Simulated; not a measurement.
# Timings for Ga32O49: PBE, HSE06 and more

The system is a supercell of composition Ga32O49 with a charge of −1 per cell. A run at the HSE06 level (81 atoms, 1×1×1 k mesh) took 74 s, on one NVIDIA H100 GPU and 4 threads of an AMD EPYC 7R13 (Zen 3), building on an earlier run. Every run below took under five minutes.

Cell: 81 atoms, edges of 10.798 Å, angles of 55.9°, 9.94 Å³ per atom. Single points with forces, run with an electronic-structure code. Settings: a 1×1×1 k mesh; spin-polarised; total moment held. Hardware for each run: one NVIDIA H100 GPU and 4 threads of an AMD EPYC 7R13 (Zen 3).
- PBE (plane waves to 420 eV with PAW (an earlier set); started from an earlier run): 16 s; gap 0.04 eV, largest force 0.009 eV/Å, net moment 1.00 μB
- r²SCAN (plane waves to 500 eV with PAW (an earlier set)): 27 s; gap 0.06 eV, largest force 0.312 eV/Å, net moment 1.00 μB
- HSE06 (plane waves to 420 eV with PAW (an earlier set); started from an earlier run; also populations, field gradients and analysis of states): 74 s; gap 0.32 eV, largest force 1.044 eV/Å, net moment 1.00 μB

No ratio to PBE is drawn for r²SCAN or HSE06, since the runs differ in settings. From PBE to HSE06 the gap goes from 0.04 to 0.32 eV. At one k point in this cell, the results of HSE06 may be off. A busy host probably lengthened the runs of PBE and r²SCAN.

Times are wall-clock times, each measured once on a host shared with other jobs, which makes it rough. Other jobs may have used the GPU too. The program was a development build of December 2026, and later builds may differ in speed. With spin, its times can include a search for a lower state. Gaps lie between the cell's highest filled and lowest empty level on the k mesh. The 1×1×1 mesh is coarse, and a denser one would cost more. The results hold for the settings shown, and need not be converged.
